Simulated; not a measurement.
# How long does CCSD(T) take for Fe2O2?

Fe2O2 has 4 atoms, and is taken here with a charge of +1 and with spin multiplicity 4, which need not be its ground state. A run at the CCSD(T)/def2-SVP level (90 basis functions) took 19 s, on 4 threads of an AMD EPYC 9R45 (Zen 5), building on an earlier run. Every run below took under a minute.

Neighbour distances: Fe–Fe 2.55 Å, Fe–O 1.70 to 1.85 Å. Single points, run with an electronic-structure code. Settings: unrestricted; no search from other starts; started from an earlier run. Each run used 4 threads of an AMD EPYC 9R45 (Zen 5).

| Method | Basis | Energy (hartree) | Correlation energy (hartree) | Wall time | Notes |
| --- | --- | --- | --- | --- | --- |
| PBE-D4 | def2-TZVP (152 functions) | −2677.07950 | – | 3.0 s |  |
| r²SCAN-D4 | def2-TZVP (152 functions) | −2677.57941 | – | 5.0 s |  |
| HF | def2-TZVP (152 functions) | −2674.32969 | – | 2.6 s |  |
| PBE0-D4 | def2-TZVP (152 functions) | −2677.04592 | – | 4.3 s |  |
| ωB97M-V | def2-TZVP (152 functions) | −2677.45886 | – | 20 s |  |
| ωB97X-V | def2-TZVP (152 functions) | −2677.28835 | – | 15 s |  |
| B2PLYP | def2-TZVP (152 functions) | −2677.14659 | – | 5.5 s | 12 frozen orbitals |
| MP2 | def2-TZVP (152 functions) | −2675.66858 | −1.33889 | 8.0 s | 12 frozen orbitals |
| RPA@PBE | def2-TZVP (152 functions) | −2676.22797 | −2.27253 | 4.1 s | 12 frozen orbitals |
| CCSD(T) | def2-SVP (90 functions) | −2674.80138 | −1.00709 | 19 s | 12 frozen orbitals |

No ratio to PBE-D4/def2-TZVP is drawn for the higher levels, because of different settings or a start from an earlier run. ⟨S²⟩ of the unrestricted determinant reaches 6.60, against 3.75 for a pure spin state. The T1 diagnostic reaches 0.049, so coupled cluster is less dependable here than usual.

The CCSD(T)/def2-SVP run was launched with `dft run in.yaml --threads 4 --pin off --events-out ev --progress --plain --max-ram 3916MiB`.

Each time is the wall time of a single run on a shared host, where other jobs can slow it. The times of the program are those of a development build of December 2026. The results hold for the settings shown, and need not be converged.
